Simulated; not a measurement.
# What PBE and r²SCAN cost for Rb2PbO2

The system is a crystal of composition Rb2PbO2. A run at the r²SCAN level (10 atoms, 6×6×2 k mesh) needed 6.0 min, on 1 thread of an Arm Neoverse V2. Every run below took under ten minutes.

Cell: 10 atoms, space group Cmcm, edges of 4.556, 4.556 and 13.741 Å, angles of 90°, 90° and 98°, 28.25 Å³ per atom. Single points with forces and stress, computed with an electronic-structure code. Settings: no spin polarisation. Each run used 1 thread of an Arm Neoverse V2.

| Method | Basis | k mesh | Gap (eV) | Pressure (GPa) | Largest force (eV/Å) | Wall time | Notes |
| --- | --- | --- | --- | --- | --- | --- | --- |
| PBE | PAW, 420 eV | 4×4×1 | 1.76 | 0.0 | 0.011 | 5.3 s |  |
| r²SCAN | PAW, 500 eV | 6×6×2 | 1.99 | −1.5 | 0.344 | 6.0 min | also bands on a path, DOS, Bader charges, populations and fields on a grid |

No ratio is drawn from the two times, since the runs differ in settings.

The r²SCAN run was launched with `dft run input.yaml --threads 1 --pin off --max-ram 2560MiB --backend cpu --events-out ev --progress --plain --runs-dir out`.

Each time is the wall time of a single run on a shared host, where other jobs can slow it. The times of the program are those of a development build of December 2026. Gaps are read on the k mesh, which can miss the band edges. Results belong to these settings; their convergence is not shown here.
